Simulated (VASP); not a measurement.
SnO2: results and run times by method

The system is a periodic cell of composition SnO2. A run at the r²SCAN level (24 atoms, 2×2×2 k mesh) took 13 min in VASP, with 1 MPI rank on an Intel Xeon 6975P-C (Granite Rapids).

Cell: 24 atoms, space group P1, edges of 7.287 Å, angles of 60°, 11.40 Å³ per atom. Single point with forces and stress, run with VASP 6.6.1. Settings: plane waves to 580 eV with PAW (O, Sn_d); a 2×2×2 k mesh; no spin polarisation. r²SCAN took 13 min with 1 MPI rank on an Intel Xeon 6975P-C (Granite Rapids). Result: gap 0.65 eV, pressure 2.6 GPa, largest force 4.947 eV/Å.

The forces show that the atoms are well away from equilibrium. The time of r²SCAN includes a first step with PBE, which took 4.4 min.

Another cell: 24 atoms, space group P1, edges of 7.166 Å, angles of 60°, 10.84 Å³ per atom. Single point with forces and stress, run with VASP 6.6.1. Settings: plane waves to 520 eV with PAW (O, Sn_d); a 2×2×2 k mesh; no spin polarisation. PBE took 10 min with 1 MPI rank on an Intel Xeon Platinum 8259CL (Cascade Lake). Result: gap 0.19 eV, pressure 16.5 GPa, largest force 3.520 eV/Å.

The forces show that the atoms are well away from equilibrium.

Each step of the r²SCAN run was launched with:
    mpirun -np 1 vasp_std > vasp.out

Times are wall-clock times, each measured once on a host shared with other jobs, which makes it rough. Gaps are read on the k mesh, which can miss the band edges. Results belong to these settings; their convergence is not shown here.
